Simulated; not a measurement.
# What PBE and RPA@PBE cost for C12H10F2W

C12H10F2W has 25 atoms, and is taken here as neutral and with spin multiplicity 1. A run at the RPA@PBE/def2-SVP level (278 basis functions) took 26 s, on 4 threads of an Arm Neoverse V2, building on an earlier run. Every run below took under a minute.

Neighbour distances: W–C 2.26 to 2.32 Å, C–F 1.35 Å, C–C 1.41 to 1.44 Å, C–H 1.09 Å. Single points, run with an electronic-structure code. Settings: no search from other starts; core potential; started from an earlier run. Each run used 4 threads of an Arm Neoverse V2.

| Method | Basis | Energy (hartree) | Correlation energy (hartree) | HOMO–LUMO gap (eV) | Wall time | Notes |
| --- | --- | --- | --- | --- | --- | --- |
| PBE-D4 | def2-SVP (278 functions) | −728.89372 | – | 1.74 | 7.0 s |  |
| r²SCAN-D4 | def2-TZVP (534 functions) | −730.04376 | – | 1.99 | 27 s |  |
| PBE0-D4 | def2-SVP (278 functions) | −728.87837 | – | 3.50 | 12 s |  |
| MP2 | def2-SVP (278 functions) | −727.30596 | −2.39855 | – | 13 s | 14 frozen orbitals |
| RPA@PBE | def2-SVP (278 functions) | −728.27143 | −3.49380 | – | 26 s | 14 frozen orbitals |

No ratio to PBE-D4/def2-SVP is drawn for the higher levels, because of different settings or a start from an earlier run.

The RPA@PBE/def2-SVP run was launched with `dft run in.yaml --threads 4 --pin off --events-out ev --progress --plain --max-ram 6963MiB`.

Times are wall-clock times, each measured once on a host shared with other jobs, which makes it rough. The times of the program are those of a development build of December 2026. Results belong to these settings; their convergence is not shown here.
